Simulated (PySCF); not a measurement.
# What ωB97X-D and PBE0 cost for C7H12N2

C7H12N2 (SMILES CC(C)(C)c1cn[nH]c1) has 21 atoms, and is taken here as neutral and with spin multiplicity 1. An NMR calculation at the PBE0/pcSseg-1 level (213 basis functions) finished in 42 s in PySCF, on 1 thread of an Arm Neoverse V2.

Neighbour distances include: N–N 1.33 Å, C–N 1.33 to 1.35 Å, C–C 1.39 to 1.53 Å, N–H 1.01 Å. NMR calculations, run with PySCF 2.14.0 (with in-house routines). Settings: pcSseg-1 (213 functions); density fitting. Hardware for each run: 1 thread of an Arm Neoverse V2.

| Method | Mean C shielding (ppm) | Mean H shielding (ppm) | HOMO–LUMO gap (eV) | Wall time | Notes |
| --- | --- | --- | --- | --- | --- |
| PBE0 | 107.7 | 28.27 | 7.40 | 42 s | continuum solvent, benzene |
| ωB97X-D | 107.2 | 28.44 | 11.00 | 51 s |  |

No cost ratio is given, since the runs differ in settings.

Each time is the wall time of a single run on a host shared with other jobs, which makes it rough. Results belong to these settings; their convergence is not shown here.
